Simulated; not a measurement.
How long does revPBE0 take for CH4ClO2V?

CH4ClO2V has 9 atoms, and is taken here with a charge of +1 and with spin multiplicity 2. A run at the revPBE0-D3(BJ)/aug-cc-pVDZ level (191 basis functions) finished in 25 s, on 4 threads of an AMD EPYC 7B13 (Zen 3). Every run below took under a minute.

Neighbour distances include: V–Cl 2.16 Å, V–O 1.55 to 1.76 Å, V–C 2.00 Å, O–H 0.96 Å. Single points with forces, computed with an electronic-structure code. Settings: unrestricted. Each one ran with 4 threads of an AMD EPYC 7B13 (Zen 3).

Method          Basis                        Energy (hartree)  Wall time
B3LYP5          def2-mTZVPP (147 functions)  −1594.76646       13 s
revPBE0-D3(BJ)  aug-cc-pVDZ (191 functions)  −1594.68133       25 s

No ratio is drawn from the two times, since the runs differ in settings.

The revPBE0-D3(BJ)/aug-cc-pVDZ run was launched with:
    dft run in.yaml --threads 4 --pin off --events-out ev --progress --plain --max-ram 10444MiB

Times are wall-clock times, each measured once on a shared host, where other jobs can slow it. The times of the program are those of a development build of December 2026. Unless noted, its times include a search for a lower state from other starts. Results belong to these settings; their convergence is not shown here.
